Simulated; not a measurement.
# Timings for NaSiH3Te: PBE and PBE0

NaSiH3Te has 6 atoms, and is taken here as neutral and with spin multiplicity 1. A geometry optimisation at the PBE0-D4/def2-TZVP level (137 basis functions) took 28 s, on 2 threads of an Arm Neoverse V2. Every run below took under a minute.

Neighbour distances at the start: Si–Te 2.49 Å, Na–Te 2.83 Å, Na–Si 3.24 Å, Si–H 1.51 to 1.54 Å. Geometry optimisation, computed with an electronic-structure code. Settings: def2-TZVP (137 functions); core potential. PBE0-D4 took 28 s on 2 threads of an Arm Neoverse V2. Result: energy −721.47670 hartree, dipole 7.76 D.

Neighbour distances at the start: Si–Te 2.65 Å, Na–Te 3.08 Å, Na–Si 2.73 Å, Si–H 1.42 to 1.51 Å. Geometry optimisation, run with an electronic-structure code. Settings: def2-SVP (74 functions); core potential. PBE-D4 took 16 s on 2 threads of an Arm Neoverse V2. Result: energy −721.23478 hartree, dipole 7.55 D.

The PBE0-D4/def2-TZVP run was launched with `dft run in.yaml --threads 2 --pin off --events-out ev --progress --plain --max-ram 4352MiB`.

Each time is the wall time of a single run on a shared host, where other jobs can slow it. The times of the program are those of a development build of December 2026. Unless noted, its times include a search for a lower state from other starts. The results hold for the settings shown, and need not be converged.
